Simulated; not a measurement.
# How long does CCSDT(Q) take for Ga2AlH?

Ga2AlH has 4 atoms, and is taken here with a charge of +1 and with spin multiplicity 4, which need not be its ground state. A run at the CCSDT(Q)/cc-pVTZ level (134 basis functions) finished in 48 s, on one NVIDIA H100 GPU and 2 threads of an AMD EPYC 7R13 (Zen 3).

Neighbour distances: Ga–Ga 2.84 Å, Ga–Al 2.46 to 2.56 Å, Ga–H 1.59 Å. Single points, computed with an electronic-structure code. Settings: unrestricted.

| Method | Basis | Energy (hartree) | Correlation energy (hartree) | Wall time | Hardware | Notes |
| --- | --- | --- | --- | --- | --- | --- |
| PBE | cc-pVDZ (77 functions) | −4091.63318 | – | 3.4 s | 1 thread, AMD EPYC 9R45 (Zen 5) |  |
| r²SCAN | cc-pVDZ (77 functions) | −4092.29146 | – | 7.0 s | 1 thread, AMD EPYC 9R45 (Zen 5) |  |
| HF | cc-pVDZ (77 functions) | −4088.64580 | – | 5.5 s | 1 thread, AMD EPYC 9R45 (Zen 5) |  |
| B3LYP | cc-pVDZ (77 functions) | −4092.46311 | – | 5.5 s | 1 thread, AMD EPYC 9R45 (Zen 5) |  |
| PBE0 | cc-pVDZ (77 functions) | −4091.72885 | – | 3.9 s | 1 thread, AMD EPYC 9R45 (Zen 5) |  |
| ωB97M-V | cc-pVDZ (77 functions) | −4092.11402 | – | 16 s | 1 thread, AMD EPYC 9R45 (Zen 5) |  |
| B2PLYP | cc-pVDZ (77 functions) | −4091.38827 | – | 4.6 s | 1 thread, AMD EPYC 9R45 (Zen 5) | 33 frozen orbitals |
| RPA@PBE | cc-pVDZ (77 functions) | −4088.87677 | −0.28381 | 5.0 s | 1 thread, AMD EPYC 9R45 (Zen 5) | 33 frozen orbitals |
| CCSD(T) | cc-pVDZ (77 functions) | −4088.80730 | −0.16150 | 22 s | 1 thread, AMD EPYC 9R45 (Zen 5) | 33 frozen orbitals |
| CCSDT(Q) | cc-pVDZ (77 functions) | −4088.81052 | −0.16472 | 45 s | 1 thread, AMD EPYC 9R45 (Zen 5) | 33 frozen orbitals |
| CCSDT(Q) | cc-pVTZ (134 functions) | −4088.98166 | −0.18669 | 48 s | 1 × NVIDIA H100 + 2 threads, AMD EPYC 7R13 (Zen 3) | 33 frozen orbitals |

No ratio to PBE/cc-pVDZ is drawn for the higher levels, because of different hardware or settings or searches for a lower state. CCSDT(Q)/cc-pVDZ lies 3.22 millihartree below CCSD(T)/cc-pVDZ. The T1 diagnostic reaches 0.091, so coupled cluster is less dependable here than usual.

The CCSDT(Q)/cc-pVTZ run was launched with `dft run in.yaml --threads 2 --pin off --events-out ev --progress --plain --max-ram 24576MiB --backend cuda --devices 0, --max-vram 18GiB`.

Each time is the wall time of a single run on a host shared with other jobs, which makes it rough. Other jobs may have used the GPU too. The program was a development build of December 2026, and later builds may differ in speed. Unless noted, its times include a search for a lower state from other starts. The results hold for the settings shown, and need not be converged.
